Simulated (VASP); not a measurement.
# Sb4As4 at 2 levels of theory: results, times and hardware

The system is a slab of composition Sb4As4. A run at the r²SCAN level (8 atoms, 4×3×1 k mesh) needed 9.6 min in VASP, with 1 MPI rank on an Intel Xeon Platinum 8481C (Sapphire Rapids). Every run below took under ten minutes.

Cell: 8 atoms, edges of 4.140, 4.135 and 23.776 Å, angles of 90°. Single point with forces and stress, computed with VASP 6.6.1. Settings: plane waves to 520 eV with PAW (As, Sb); an 8×8×1 k mesh; no spin polarisation. PBE took 7.5 min with 1 MPI rank on an Intel Xeon Platinum 8488C (Sapphire Rapids). Result: gap 0.26 eV, largest force 0.046 eV/Å.

Another structure of this composition: 8 atoms, edges of 4.026, 4.295 and 20.795 Å, angles of 90°. Single point with forces, stress and fields on a grid, run with VASP 6.6.1. Settings: plane waves to 440 eV with PAW (As, Sb); a 4×3×1 k mesh; no spin polarisation. r²SCAN took 9.6 min with 1 MPI rank on an Intel Xeon Platinum 8481C (Sapphire Rapids). Result: gap 0.20 eV, largest force 0.707 eV/Å.

The forces show that the atoms are well away from equilibrium. The time of r²SCAN includes a first step with PBE, which took 2.6 min.

Each step of the r²SCAN run was launched with `mpirun -np 1 vasp_std > vasp.out`.

Times are wall-clock times, each measured once on a host shared with other jobs, which makes it rough. Gaps lie between the cell's highest filled and lowest empty level on the k mesh. The results hold for the settings shown, and need not be converged.
